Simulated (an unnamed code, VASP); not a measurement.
# TaW9 at 2 levels of theory: results, times and hardware

The system is a slab of composition TaW9. A relaxation of the atoms at the r²SCAN level (10 atoms, 12×8×1 k mesh) took 4.6 min in the unnamed code, on 4 threads of an Intel Xeon Platinum 8488C (Sapphire Rapids).

Starting cell: 10 atoms, edges of 3.169, 4.482 and 20.963 Å, angles of 90°. Relaxation of the atoms, computed with the unnamed code. Further output: fields on a grid. Settings: plane waves to 500 eV with PAW (an earlier set); a 12×8×1 k mesh; no spin polarisation. r²SCAN took 4.6 min on 4 threads of an Intel Xeon Platinum 8488C (Sapphire Rapids). Result: no gap.

Another structure of this composition: 10 atoms, edges of 3.184, 4.502 and 21.005 Å, angles of 90°. Single point with forces and stress, computed with VASP 6.6.1. Settings: plane waves to 400 eV with PAW (Ta_pv, W_sv); a 12×8×1 k mesh; no spin polarisation; PBE. Result: no gap, largest force 0.031 eV/Å.

The r²SCAN run was launched with `dft run input.yaml --threads 4 --pin off --max-ram 10240MiB --backend cpu --events-out ev --progress --plain --runs-dir out`.

Times are wall-clock times, each measured once on a host shared with other jobs, which makes it rough. The unnamed code was a development build of December 2026, and later builds may differ in speed. Results belong to these settings; their convergence is not shown here.
